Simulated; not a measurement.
Si20H29 at 7 levels of theory: results, times and hardware

Si20H29 has 49 atoms, and is taken here as neutral and with spin multiplicity 2. A run at the B2PLYP/def2-SVP level (505 basis functions) finished in 7.0 s, on one NVIDIA H100 GPU and 2 threads of an AMD EPYC 7R13 (Zen 3), building on an earlier run.

Neighbour distances: Si–Si 2.34 to 2.36 Å, Si–H 1.50 to 1.51 Å. Single points, run with an electronic-structure code. Settings: unrestricted; no search from other starts. Hardware for each run: one NVIDIA H100 GPU and 2 threads of an AMD EPYC 7R13 (Zen 3).

Method        Basis                     Energy (hartree)  Dipole (D)  Wall time  Notes
PBE-D4        def2-SVP (505 functions)  −5802.73634       –           4.7 s      density fitting; started from an earlier run
r²SCAN-D4     def2-SVP (505 functions)  −5805.18265       0.11        9.0 s      density fitting; started from an earlier run; also forces
HF            6-31G (318 functions)     −5794.58854       –           4.6 s
CAM-B3LYP-D4  def2-SVP (505 functions)  −5805.73046       –           8.5 s      density fitting; started from an earlier run
HSE06-D4      def2-SVP (505 functions)  −5803.19729       0.09        12 s       density fitting; started from an earlier run; also forces
PBE0-D4       def2-SVP (505 functions)  −5803.33334       –           8.0 s      density fitting; started from an earlier run
B2PLYP        def2-SVP (505 functions)  −5802.98505       –           7.0 s      100 frozen orbitals; density fitting; started from an earlier run

No ratio to PBE-D4/def2-SVP is drawn for the higher levels, because of different settings or a start from an earlier run.

The B2PLYP/def2-SVP run was launched with:
    dft run in.yaml --threads 2 --pin off --events-out ev --progress --plain --max-ram 22528MiB --backend cuda --devices 0, --max-vram 18GiB

Each time is the wall time of a single run on a host shared with other jobs, which makes it rough. Other jobs may have used the GPU too. The times of the program are those of a development build of December 2026. Results belong to these settings; their convergence is not shown here.
